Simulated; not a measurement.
# What PBE and HSE06 cost for La3ScN4

The system is a crystal of composition La3ScN4. A run at the HSE06 level (8 atoms, 4×4×2 k mesh) needed 2.4 min, on 4 threads of an Arm Neoverse N1. Every run below took under five minutes.

Cell: 8 atoms, space group P4/mmm, edges of 3.643, 3.643 and 10.345 Å, angles of 90°, 17.16 Å³ per atom. Single points with forces, stress and bands on a path, run with an electronic-structure code. Settings: no spin polarisation. Each one ran with 4 threads of an Arm Neoverse N1.
- PBE (plane waves to 420 eV with PAW; 8×8×4 mesh): 16 s; no gap, pressure 0.7 GPa, largest force 0.027 eV/Å
- r²SCAN (plane waves to 500 eV with PAW; 8×8×4 mesh): 26 s; no gap, pressure 0.1 GPa, largest force 0.020 eV/Å
- HSE06 (plane waves to 420 eV with PAW; 4×4×2 mesh): 2.4 min; gap 0.49 eV, pressure −1.1 GPa, largest force 0.188 eV/Å

No ratio to PBE is drawn for r²SCAN or HSE06, since the runs differ in settings.

Starting cell: 8 atoms, space group P4/mmm, edges of 3.646, 3.646 and 10.374 Å, angles of 90°, 17.24 Å³ per atom. Relaxation of cell and atoms, run with an electronic-structure code. Further output: fields on a grid. Settings: plane waves to 500 eV with PAW; a 6×6×2 k mesh; no spin polarisation. r²SCAN took 51 s on 4 threads of an Arm Neoverse N1. Result: relaxed volume 17.16 Å³/atom, no gap.

The HSE06 run was launched with `dft run input.yaml --threads 4 --pin off --max-ram 5529MiB --backend cpu --events-out ev --progress --plain --runs-dir out`.

Each time is the wall time of a single run on a shared host, where other jobs can slow it. The times of the program are those of a development build of December 2026. Gaps are read on the k mesh, which can miss the band edges. The results hold for the settings shown, and need not be converged.
